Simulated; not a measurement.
# Timings for BSiNH8O3: r²SCAN and PBE0

BSiNH8O3 (SMILES [NH3+][BH2-]O[SiH](O)O) has 14 atoms, and is taken here as neutral and with spin multiplicity 3, which need not be its ground state. A run at the PBE0/def2-SVPD level (197 basis functions) needed 14 s, on 2 threads of an Intel Xeon 6975P-C (Granite Rapids). Every run below took under a minute.

Neighbour distances include: Si–O 1.62 to 1.69 Å, B–O 1.46 Å, B–N 1.65 Å, Si–H 1.48 Å. Single point, run with an electronic-structure code. Settings: def2-SVPD (197 functions); unrestricted. PBE0 took 14 s on 2 threads of an Intel Xeon 6975P-C (Granite Rapids). Result: energy −598.77979 hartree.

Another geometry was used too. Neighbour distances include: Si–O 1.58 to 1.66 Å, B–O 1.44 Å, B–N 1.67 Å, Si–H 1.46 Å. Single point, computed with an electronic-structure code. Settings: def2-SVP (128 functions); unrestricted; no search from other starts. r²SCAN-D4 took 2.9 s on 2 threads of an Intel Xeon 6975P-C (Granite Rapids). Result: energy −598.99572 hartree.

The PBE0/def2-SVPD run was launched with `dft run input.yaml --threads 2 --pin off --max-ram 6090MiB --events-out events.jsonl --progress --plain --runs-dir runs`.

Each time is the wall time of a single run on a shared host, where other jobs can slow it. The program was a development build of December 2026, and later builds may differ in speed. Unless noted, its times include a search for a lower state from other starts. Results belong to these settings; their convergence is not shown here.
